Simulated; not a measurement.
What PBE and HSE06 cost for CaAl15O23

The system is a supercell of composition CaAl15O23 with a charge of +1 per cell. A run at the HSE06 level (39 atoms, 1×1×1 shifted k mesh) needed 23 s, on 8 threads of an Intel Xeon Platinum 8259CL (Cascade Lake), building on an earlier run.

Cell: 39 atoms, edges of 5.181, 10.361 and 10.361 Å, angles of 55.3°, 8.98 Å³ per atom. Single points with forces, computed with an electronic-structure code. Settings: a 1×1×1 shifted k mesh; no spin polarisation. Each one ran with 8 threads of an Intel Xeon Platinum 8259CL (Cascade Lake).

Method  Basis                         Gap (eV)  Largest force (eV/Å)  Wall time  Notes
PBE     PAW (an earlier set), 550 eV  4.00      0.009                 4.3 s
r²SCAN  PAW (an earlier set), 500 eV  4.55      0.197                 6.0 s
HSE06   PAW (an earlier set), 420 eV  5.62      0.295                 23 s       started from an earlier run; also populations and analysis of states

No ratio to PBE is drawn for r²SCAN or HSE06, since the runs differ in settings.

The HSE06 run was launched with:
    dft run input.yaml --threads 8 --pin off --max-ram 18841MiB --backend cpu --events-out ev --progress --plain --runs-dir out

Each time is the wall time of a single run on a shared host, where other jobs can slow it. The program was a development build of December 2026, and later builds may differ in speed. Gaps lie between the cell's highest filled and lowest empty level on the k mesh. The 1×1×1 mesh is coarse, and a denser one would cost more. The results hold for the settings shown, and need not be converged.
